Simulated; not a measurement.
# Timings for CH3FOSi: HF and r²SCAN

CH3FOSi has 7 atoms, and is taken here as neutral and with spin multiplicity 1. A run at the r²SCAN-D4/def2-SVP level (75 basis functions) finished in 4.8 s, on 1 thread of an AMD EPYC (Zen 3). Every run below took under ten seconds.

Neighbour distances: Si–C 1.78 Å, C–F 1.40 Å, O–H 0.96 Å, C–H 1.08 Å. No bond of normal length joins CHFSi and H2O, which come within 2.33 Å. Single points, computed with an electronic-structure code. Each one ran with 1 thread of an AMD EPYC (Zen 3).

| Method | Basis | Energy (hartree) | Wall time | Notes |
| --- | --- | --- | --- | --- |
| r²SCAN-D4 | def2-SVP (75 functions) | −503.98567 | 4.8 s | no search from other starts |
| HF | STO-3G (27 functions) | −496.46824 | 0.67 s |  |

No ratio is drawn from the two times, since the runs differ in settings. A busy host probably lengthened the run of r²SCAN-D4/def2-SVP.

The r²SCAN-D4/def2-SVP run was launched with `dft run input.yaml --threads 1 --pin off --max-ram 2610MiB --events-out events.jsonl --progress --plain --runs-dir runs`.

Each time is the wall time of a single run on a host shared with other jobs, which makes it rough. The times of the program are those of a development build of December 2026. Unless noted, its times include a search for a lower state from other starts. The results hold for the settings shown, and need not be converged.
